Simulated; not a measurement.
# HS at 14 levels of theory: results, times and hardware

HS has 2 atoms, and is taken here as neutral and with spin multiplicity 4, which need not be its ground state. A run at the CCSDT(Q)/aug-cc-pVDZ level (36 basis functions) finished in 14 s, on 1 thread of an Intel Xeon at 2.5 GHz. Every run below took under a minute.

No bond of normal length joins S and H, which come within 1.95 Å. Single points, computed with an electronic-structure code. Each run used 1 thread of an Intel Xeon at 2.5 GHz.

| Method | Basis | Energy (hartree) | Correlation energy (hartree) | Dipole (D) | Wall time | Notes |
| --- | --- | --- | --- | --- | --- | --- |
| PBE | aug-cc-pVDZ (36 functions) | −398.42773 | – | – | 3.8 s | unrestricted |
| revPBE | aug-cc-pVDZ (36 functions) | −398.53401 | – | – | 4.1 s | unrestricted |
| r²SCAN | aug-cc-pVDZ (36 functions) | −398.57668 | – | 1.54 | 3.7 s | unrestricted; also forces |
| HF | aug-cc-pVDZ (36 functions) | −397.97686 | – | – | 2.7 s | unrestricted |
| B3LYP | aug-cc-pVDZ (36 functions) | −398.62395 | – | – | 3.9 s | unrestricted |
| PBE0 | aug-cc-pVDZ (36 functions) | −398.46350 | – | 1.49 | 3.2 s | unrestricted; also forces |
| ωB97M-V | aug-cc-pVDZ (36 functions) | −398.57034 | – | 1.57 | 7.1 s | unrestricted; also forces |
| B2PLYP | aug-cc-pVDZ (36 functions) | −398.46855 | – | – | 4.1 s | 5 frozen orbitals; unrestricted |
| MP2 | def2-SVPD (35 functions) | −397.94718 | −0.10420 | – | 5.5 s | 5 frozen orbitals; restricted open-shell |
| RPA@PBE | aug-cc-pVDZ (36 functions) | −398.17368 | −0.20634 | – | 7.0 s | 5 frozen orbitals; unrestricted |
| SC-NEVPT2(3,10) | 6-31++G** (29 functions) | −398.03775 | – | – | 11 s | frozen core; restricted open-shell |
| CCSD(T) | aug-cc-pVDZ (36 functions) | −398.10021 | −0.12334 | – | 8.6 s | 5 frozen orbitals; unrestricted; also forces |
| CCSD(T) | pcseg-2 (48 functions) | −398.12685 | −0.14610 | – | 12 s | 5 frozen orbitals; unrestricted; also forces |
| CCSDT | aug-cc-pVDZ (36 functions) | −398.10079 | −0.12393 | – | 13 s | 5 frozen orbitals; unrestricted |
| CCSDT(Q) | aug-cc-pVDZ (36 functions) | −398.10095 | −0.12409 | – | 14 s | 5 frozen orbitals; unrestricted |

No ratio to PBE/aug-cc-pVDZ is drawn for the higher levels, because of different settings or searches for a lower state. CCSDT(Q)/aug-cc-pVDZ lies 0.74 millihartree below CCSD(T)/aug-cc-pVDZ. A busy host probably lengthened these runs.

The CCSDT(Q)/aug-cc-pVDZ run was launched with `dft run in.yaml --threads 1 --pin off --events-out ev --progress --plain --max-ram 2393MiB`.

Times are wall-clock times, each measured once on a shared host, where other jobs can slow it. The times of the program are those of a development build of December 2026. Unless noted, its times include a search for a lower state from other starts. Results belong to these settings; their convergence is not shown here.
